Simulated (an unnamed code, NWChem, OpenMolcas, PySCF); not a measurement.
# The cost of calculations on GeSiH4F2

GeSiH4F2 (SMILES F[SiH](F)[GeH3]) has 8 atoms, and is taken here as neutral and with spin multiplicity 1. A run at the CCSD(T)/def2-SVP level (98 basis functions) took 14 s in the unnamed code, on 1 thread of an AMD EPYC 9R45 (Zen 5).

Neighbour distances: Ge–Si 2.38 Å, Si–F 1.59 Å, Ge–H 1.53 to 1.54 Å, Si–H 1.48 Å. Single points, computed with the unnamed code. Settings: def2-SVP (98 functions). Hardware for each run: 1 thread of an AMD EPYC 9R45 (Zen 5).

| Method | Energy (hartree) | Correlation energy (hartree) | HOMO–LUMO gap (eV) | Wall time | Notes |
| --- | --- | --- | --- | --- | --- |
| PBE | −2567.51707 | – | 6.39 | 2.9 s |  |
| revPBE | −2567.88610 | – | 6.45 | 2.9 s |  |
| r²SCAN | −2568.06869 | – | 7.01 | 6.0 s |  |
| HF | −2565.10291 | – | 14.74 | 1.6 s |  |
| B3LYP | −2568.25021 | – | 8.11 | 4.2 s |  |
| HSE06 | −2567.59289 | – | 7.73 | 3.6 s |  |
| ωB97M-V | −2567.98605 | – | 12.46 | 28 s |  |
| B2PLYP | −2567.52896 | – | – | 5.7 s | 16 frozen orbitals |
| MP2 | −2565.80211 | −0.69920 | – | 1.9 s | 16 frozen orbitals |
| RPA@PBE0 | −2566.05473 | −0.98053 | – | 6.9 s | 16 frozen orbitals |
| CCSD(T) | −2565.84222 | −0.73931 | – | 14 s | 16 frozen orbitals |

On like hardware and at like settings, B2PLYP took about 2.0 times as long as PBE, MP2 about 0.65 times and RPA@PBE0 about 2.4 times. A ratio under one can come from fewer iterations or a quieter host. No ratio to PBE is drawn for B3LYP or CCSD(T), because of different settings or possibly different loads on the hosts. MP2 gives 95 % of the correlation energy of CCSD(T).

The geometry is the same as above. Single points, run with PySCF 2.14.0. Settings: def2-SVP (98 functions). Hardware for each run: 1 thread of an Intel Xeon at 2.7 GHz.

| Method | Energy (hartree) | Correlation energy (hartree) | HOMO–LUMO gap (eV) | Dipole (D) | Notes |
| --- | --- | --- | --- | --- | --- |
| PBE | −2567.51707 | – | 6.39 | 1.34 |  |
| r²SCAN | −2568.06869 | – | 7.01 | 1.45 |  |
| B3LYP | −2568.25021 | – | 8.11 | 1.50 |  |
| B2PLYP | −2567.52896 | – | – | – | 16 frozen orbitals |
| CCSD(T) | −2565.84222 | −0.73931 | – | – | 16 frozen orbitals |

The geometry is the same as above. Single points, run with OpenMolcas 26.06. Settings: def2-SVP (98 functions). Each run used 1 thread of an Intel Xeon 6975P-C (Granite Rapids).

| Method | Energy (hartree) | Correlation energy (hartree) | HOMO–LUMO gap (eV) | Dipole (D) | Notes |
| --- | --- | --- | --- | --- | --- |
| PBE | −2567.51707 | – | 6.39 | 1.34 | also forces |
| r²SCAN | −2568.06859 | – | 7.01 | 1.45 | also forces |
| HF | −2565.10291 | – | 14.74 | 1.89 | also forces |
| PBE0 | −2567.60693 | – | 8.50 | 1.57 | also forces |
| B2PLYP | −2567.52896 | – | – | – | 16 frozen orbitals |
| MP2 | −2565.80211 | −0.69920 | – | – | 16 frozen orbitals |
| CCSD(T) | −2565.84222 | −0.73931 | – | – | 16 frozen orbitals; Cholesky decomposition |

The geometry is the same as above. Single points, run with NWChem 7.3.0. Settings: def2-SVP (98 functions). Hardware for each run: 1 thread of an AMD EPYC 9R45 (Zen 5).

| Method | Energy (hartree) | Correlation energy (hartree) | HOMO–LUMO gap (eV) | Dipole (D) | Notes |
| --- | --- | --- | --- | --- | --- |
| PBE | −2567.51707 | – | – | – | also forces |
| HF | −2565.10291 | – | 14.74 | 1.89 | also forces |
| B3LYP | −2568.25021 | – | – | – | also forces |
| MP2 | −2565.80211 | −0.69920 | – | – | 16 frozen orbitals; also forces |
| CCSD(T) | −2565.84222 | −0.73931 | – | – | 16 frozen orbitals |

MP2 gives 95 % of the correlation energy of CCSD(T).

The CCSD(T) (unnamed code) run was launched with `dft run job.yaml --threads 1 --pin off --max-ram 3480MiB --events-out events.jsonl --progress --plain --runs-dir runs`.

Each time is the wall time of a single run on a shared host, where other jobs can slow it. The unnamed code was a development build of December 2026, and later builds may differ in speed. Unless noted, its times include a search for a lower state from other starts. The results hold for the settings shown, and need not be converged.
